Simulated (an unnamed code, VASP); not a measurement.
# What r²SCAN cost for RbK2Cl3

The system is a crystal of composition RbK2Cl3. A relaxation of cell and atoms at the r²SCAN+rVV10 level (6 atoms, 6×6×2 k mesh) finished in 51 min in VASP, with 1 MPI rank on an Intel Xeon Platinum 8488C (Sapphire Rapids).

Starting cell: 6 atoms, space group P-3m1, edges of 4.487, 4.487 and 10.984 Å, angles of 90°, 90° and 120°, 31.91 Å³ per atom. Relaxation of cell and atoms, run with VASP 6.6.1. Settings: plane waves to 550 eV with PAW (Cl, K_sv, Rb_sv); a 6×6×2 k mesh; no spin polarisation. r²SCAN+rVV10 took 51 min with 1 MPI rank on an Intel Xeon Platinum 8488C (Sapphire Rapids). Result: relaxed volume 31.88 Å³/atom, gap 5.68 eV.

The time of r²SCAN+rVV10 includes a first relaxation with PBE, which took 5.0 min.

Starting cell: 6 atoms, space group P-3m1, edges of 4.658, 4.658 and 11.519 Å, angles of 90°, 90° and 120°, 36.07 Å³ per atom. Relaxation of cell and atoms, run with the unnamed code. Settings: plane waves to 420 eV with PAW; a 6×6×2 k mesh; no spin polarisation; PBEsol. Result: relaxed volume 31.89 Å³/atom, gap 5.01 eV.

Each step of the r²SCAN+rVV10 run was launched with `mpirun -np 1 vasp_std > vasp.out`.

Times are wall-clock times, each measured once on a shared host, where other jobs can slow it. The unnamed code was a development build of December 2026. Gaps are read on the k mesh, which can miss the band edges. Results belong to these settings; their convergence is not shown here.
